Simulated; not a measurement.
# C4H8FNS at 2 levels of theory: results, times and hardware

C4H8FNS (SMILES FCC=NCCS) has 15 atoms, and is taken here as neutral and with spin multiplicity 1. A run at the r²SCAN-D4/def2-SVP level (142 basis functions) took 1.9 s, on 4 threads of an Arm Neoverse V1.

Neighbour distances include: C–S 1.83 Å, C–F 1.37 Å, C–N 1.25 to 1.43 Å, C–C 1.49 to 1.52 Å. Single points, computed with an electronic-structure code. Each one ran with 4 threads of an Arm Neoverse V1.

| Method | Basis | Energy (hartree) | Wall time | Notes |
| --- | --- | --- | --- | --- |
| r²SCAN-D4 | def2-SVP (142 functions) | −709.43580 | 1.9 s | no search from other starts |
| HF | STO-3G (47 functions) | −699.18383 | 0.20 s |  |

No cost ratio is given, since the runs differ in settings.

The r²SCAN-D4/def2-SVP run was launched with `dft run input.yaml --threads 4 --pin off --max-ram 7830MiB --events-out events.jsonl --progress --plain --runs-dir runs`.

Times are wall-clock times, each measured once on a shared host, where other jobs can slow it. The program was a development build of December 2026, and later builds may differ in speed. Unless noted, its times include a search for a lower state from other starts. The results hold for the settings shown, and need not be converged.
